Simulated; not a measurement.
# C2H4AlP: results and run times by method

C2H4AlP (SMILES C1[CH]2[AlH][P]12) has 8 atoms, and is taken here as neutral and with spin multiplicity 1. A run at the r²SCAN-D4/def2-SVP level (84 basis functions) finished in 2.4 s, on 2 threads of an Intel Xeon at 2.5 GHz (Skylake/Cascade Lake). Every run below took under ten seconds.

Neighbour distances include: Al–P 2.28 Å, C–P 1.87 to 2.06 Å, Al–C 1.96 Å, C–C 1.48 Å. Single points, computed with an electronic-structure code. Hardware for each run: 2 threads of an Intel Xeon at 2.5 GHz (Skylake/Cascade Lake).

| Method | Basis | Energy (hartree) | HOMO–LUMO gap (eV) | Wall time | Notes |
| --- | --- | --- | --- | --- | --- |
| r²SCAN-D4 | def2-SVP (84 functions) | −661.99373 | 3.34 | 2.4 s | no search from other starts |
| HF | STO-3G (32 functions) | −652.95578 | – | 0.40 s |  |

No cost ratio is given, since the runs differ in settings.

The r²SCAN-D4/def2-SVP run was launched with `dft run input.yaml --threads 2 --pin off --max-ram 4350MiB --events-out events.jsonl --progress --plain --runs-dir runs`.

Times are wall-clock times, each measured once on a shared host, where other jobs can slow it. The program was a development build of December 2026, and later builds may differ in speed. Unless noted, its times include a search for a lower state from other starts. The results hold for the settings shown, and need not be converged.
